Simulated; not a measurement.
# How long does r²SCAN take for MnZn3?

The system is a crystal of composition MnZn3. A relaxation of cell and atoms at the r²SCAN level (8 atoms, 9×9×8 k mesh) took 7.3 min, on 2 threads of an Arm Neoverse V1. Every run below took under ten minutes.

Starting cell: 8 atoms, space group P6_3/mmc, edges of 5.473, 5.473 and 4.351 Å, angles of 90°, 90° and 120°, 14.11 Å³ per atom. Relaxations of cell and atoms, run with an electronic-structure code. Further output: populations. Settings: spin-polarised.

| Method | Basis | k mesh | Relaxed volume (Å³/atom) | Gap (eV) | Net moment (μB) | Wall time | Hardware |
| --- | --- | --- | --- | --- | --- | --- | --- |
| PBE | PAW, 420 eV | 12×12×10 | 14.08 | none | 6.35 | 4.6 min | 1 thread, Intel Xeon 6975P-C (Granite Rapids) |
| r²SCAN | PAW, 500 eV | 9×9×8 | 13.96 | none | 7.24 | 7.3 min | 2 threads, Arm Neoverse V1 |

No ratio is drawn from the two times, since the runs differ in hardware and settings.

The r²SCAN run was launched with `dft run input.yaml --threads 2 --pin off --max-ram 5120MiB --backend cpu --events-out ev --progress --plain --runs-dir out`.

Each time is the wall time of a single run on a host shared with other jobs, which makes it rough. The times of the program are those of a development build of December 2026. With spin, its times can include a search for a lower state. Some runs may not have reached the lowest state. The results hold for the settings shown, and need not be converged.
